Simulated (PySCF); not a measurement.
# N2SeF2: results and run times by method

N2SeF2 (SMILES F[Se]F.N#N) has 5 atoms, and is taken here as neutral and with spin multiplicity 1. An NMR calculation at the PBE0/pcSseg-2 level (207 basis functions) took 17 s in PySCF, on 1 thread of an AMD EPYC 9R45 (Zen 5). Every run below took under a minute.

Neighbour distances: Se–F 1.75 Å, N–N 1.10 Å. No bond of normal length joins SeF2 and N2, which come within 3.38 Å. NMR calculation with field gradients and a triplet excitation, run with PySCF 2.14.0 (with in-house routines). Settings: pcSseg-2 (207 functions); density fitting. PBE0 took 17 s on 1 thread of an AMD EPYC 9R45 (Zen 5). Result: HOMO–LUMO gap 4.74 eV.

Another geometry was used too. Neighbour distances: Se–F 1.76 Å, N–N 1.10 Å. No bond of normal length joins SeF2 and N2, which come within 2.93 Å. TDDFT calculation with polarisability, computed with PySCF 2.14.0 (with in-house routines). Settings: def2-SVPD (127 functions); density fitting. CAM-B3LYP (6 singlets and 2 triplets) took 20 s on 1 thread of an Intel Xeon Platinum 8175M (Skylake). Result: lowest singlet excitation 2.97 eV, HOMO–LUMO gap 7.35 eV.

Times are wall-clock times, each measured once on a shared host, where other jobs can slow it. Results belong to these settings; their convergence is not shown here.
